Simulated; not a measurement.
# The cost of calculations on C3H10PSi

C3H10PSi (SMILES CC=C[SiH2][PH3+]) has 15 atoms, and is taken here with a charge of +1 and with spin multiplicity 1. A run at the CCSD(T)/def2-SVP level (128 basis functions) finished in 15 s, on 2 threads of an Intel Xeon at 2.7 GHz. Every run below took under a minute.

Neighbour distances include: Si–P 2.38 Å, Si–C 1.83 Å, C–C 1.35 to 1.49 Å, P–H 1.41 Å. Single points, run with an electronic-structure code. Each run used 2 threads of an Intel Xeon at 2.7 GHz.
- MP2 (def2-TZVPP, 317 functions; 13 frozen orbitals): 14 s; energy −749.69139 hartree, correlation energy −0.76931 hartree
- CCSD(T) (def2-SVP, 128 functions; 13 frozen orbitals): 15 s; energy −749.29533 hartree, correlation energy −0.72702 hartree

No ratio is drawn from the two times, since the runs differ in settings.

Another geometry was used too. Neighbour distances include: Si–P 2.40 Å, Si–C 1.86 Å, C–C 1.34 to 1.48 Å, P–H 1.38 Å. Single point, computed with an electronic-structure code. Settings: def2-SVP (128 functions); no search from other starts. r²SCAN-D4 took 3.3 s on 2 threads of an Intel Xeon at 2.7 GHz. Result: energy −750.48299 hartree.

The CCSD(T)/def2-SVP run was launched with `dft run input.yaml --threads 2 --pin off --max-ram 4350MiB --events-out events.jsonl --progress --plain --runs-dir runs`.

Each time is the wall time of a single run on a host shared with other jobs, which makes it rough. The program was a development build of December 2026, and later builds may differ in speed. Unless noted, its times include a search for a lower state from other starts. Results belong to these settings; their convergence is not shown here.
